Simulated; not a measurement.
# Timings for GaBH2F2: BLYP, r²SCAN50 and more

GaBH2F2 has 6 atoms, and is taken here with a charge of +1 and with spin multiplicity 2. A run at the r²SCAN50-D4/aug-cc-pVTZ level (243 basis functions) took 49 s, on 2 threads of an Arm Neoverse V1.

Neighbour distances include: Ga–F 1.77 Å, Ga–B 2.12 Å, B–F 1.32 Å, Ga–H 1.56 Å. Single points, run with an electronic-structure code. Hardware for each run: 2 threads of an Arm Neoverse V1.

| Method | Basis | Energy (hartree) | Wall time | Notes |
| --- | --- | --- | --- | --- |
| BLYP-D3(BJ) | pcseg-2 (161 functions) | −2150.50195 | 20 s | unrestricted; also forces |
| B97 | def2-SVP (84 functions) | −2149.69616 | 27 s | unrestricted |
| r²SCAN50-D4 | aug-cc-pVTZ (243 functions) | −2150.17813 | 49 s | restricted open-shell; density fitting |

No ratio to BLYP-D3(BJ)/pcseg-2 is drawn for B97/def2-SVP or r²SCAN50-D4/aug-cc-pVTZ, since the runs differ in settings.

The r²SCAN50-D4/aug-cc-pVTZ run was launched with `dft run in.yaml --threads 2 --pin off --events-out ev --progress --plain --max-ram 4352MiB`.

Each time is the wall time of a single run on a host shared with other jobs, which makes it rough. The program was a development build of December 2026, and later builds may differ in speed. Unless noted, its times include a search for a lower state from other starts. Results belong to these settings; their convergence is not shown here.
